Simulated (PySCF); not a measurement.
# Timings for C5H5NO: B97-2, PBE0 and more

C5H5NO (SMILES O=C1C=CN=CC1) has 12 atoms, and is taken here as neutral and with spin multiplicity 1. A run at the PBE0-D3(BJ)/def2-TZVP level (247 basis functions) finished in 13 s in PySCF, on 1 thread of an Arm Neoverse V1.

Neighbour distances: C–O 1.21 Å, C–N 1.28 to 1.40 Å, C–C 1.35 to 1.52 Å, C–H 1.09 to 1.11 Å. Single points, run with PySCF 2.14.0 (with in-house routines). Settings: def2-TZVP (247 functions); density fitting. Each run used 1 thread of an Arm Neoverse V1.

| Method | Energy (hartree) | HOMO–LUMO gap (eV) | Dipole (D) | Wall time |
| --- | --- | --- | --- | --- |
| B97-2 | −323.48455 | 4.63 | 1.96 | 14 s |
| CAM-B3LYP-D3(BJ) | −323.45333 | 7.55 | 2.00 | 16 s |
| PBE0-D3(BJ) | −323.23629 | 4.97 | 1.96 | 13 s |

Times are wall-clock times, each measured once on a host shared with other jobs, which makes it rough. Results belong to these settings; their convergence is not shown here.
